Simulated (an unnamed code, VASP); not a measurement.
# What r²SCAN cost for BAsI6

The system is a crystal of composition BAsI6. A relaxation of cell and atoms at the r²SCAN+rVV10 level (8 atoms, 4×4×4 k mesh) took 91 min in VASP, with 1 MPI rank on an AMD EPYC (Zen 5).

Starting cell: 8 atoms, space group R-3, edges of 6.568 Å, angles of 93°, 35.27 Å³ per atom. Relaxation of cell and atoms, run with VASP 6.6.1. Settings: plane waves to 600 eV with PAW (As, B, I); a 4×4×4 k mesh; no spin polarisation. r²SCAN+rVV10 took 91 min with 1 MPI rank on an AMD EPYC (Zen 5). Result: relaxed volume 36.35 Å³/atom, gap 0.26 eV.

The time of r²SCAN+rVV10 includes a first step with PBE, which took 1.8 min.

Starting cell: 8 atoms, space group R-3, edges of 7.090 Å, angles of 98°, 43.10 Å³ per atom. Relaxation of cell and atoms, computed with the unnamed code. Settings: plane waves to 420 eV with PAW; a 4×4×4 k mesh; no spin polarisation; PBEsol. Result: relaxed volume 35.27 Å³/atom, gap 0.32 eV.

Each step of the r²SCAN+rVV10 run was launched with `mpirun -np 1 vasp_std > vasp.out`.

Each time is the wall time of a single run on a host shared with other jobs, which makes it rough. Gaps are read on the k mesh, which can miss the band edges. The results hold for the settings shown, and need not be converged.
